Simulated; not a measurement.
How long does CCSD(T) take for WSClF3?

WSClF3 (SMILES [F][W]([F])([F])(=[S])[Cl]) has 6 atoms, and is taken here as neutral and with spin multiplicity 1. A run at the CCSD(T)/def2-TZVPP level (233 basis functions) needed 9.9 min, on 4 threads of an Intel Xeon at 2.5 GHz.

Neighbour distances: W–Cl 2.27 Å, W–S 2.09 Å, W–F 1.85 Å. Single points, run with an electronic-structure code. Settings: core potential. Hardware for each run: 4 threads of an Intel Xeon at 2.5 GHz.

Method     Basis                       Energy (hartree)  Correlation energy (hartree)  HOMO–LUMO gap (eV)  Dipole (D)  Wall time  Notes
BLYP-D4    def2-TZVPP (233 functions)  −1225.45067       –                             3.22                –           16 s
revPBE-D4  def2-TZVPP (233 functions)  −1225.28998       –                             3.30                –           15 s
B97M-V     def2-TZVPP (233 functions)  −1225.12907       –                             3.70                –           31 s
r²SCAN-D4  def2-TZVPP (233 functions)  −1225.32809       –                             3.62                0.77        29 s       also forces
HSE06-D4   def2-TZVPP (233 functions)  −1224.83683       –                             4.51                –           24 s
PBE0-D4    def2-TZVPP (233 functions)  −1224.86403       –                             5.29                –           23 s
ωB97X-V    def2-TZVPP (233 functions)  −1225.16545       –                             9.72                –           39 s
B2PLYP     def2-TZVPP (233 functions)  −1224.92567       –                             –                   –           35 s       13 frozen orbitals
MP2        def2-QZVPP (392 functions)  −1223.94057       −1.79363                      –                   –           72 s       13 frozen orbitals
RPA@PBE    def2-TZVPP (233 functions)  −1224.37059       −2.38030                      –                   –           19 s       13 frozen orbitals
CCSD(T)    def2-TZVPP (233 functions)  −1223.77943       −1.67156                      –                   –           9.9 min    13 frozen orbitals

At the same numerical settings on the same kind of machine, CCSD(T)/def2-TZVPP took about 31 times as long as RPA@PBE/def2-TZVPP.

The CCSD(T)/def2-TZVPP run was launched with:
    dft run in.yaml --threads 4 --pin off --events-out ev --progress --plain --max-ram 10444MiB

Times are wall-clock times, each measured once on a shared host, where other jobs can slow it. The program was a development build of December 2026, and later builds may differ in speed. Unless noted, its times include a search for a lower state from other starts. The results hold for the settings shown, and need not be converged.
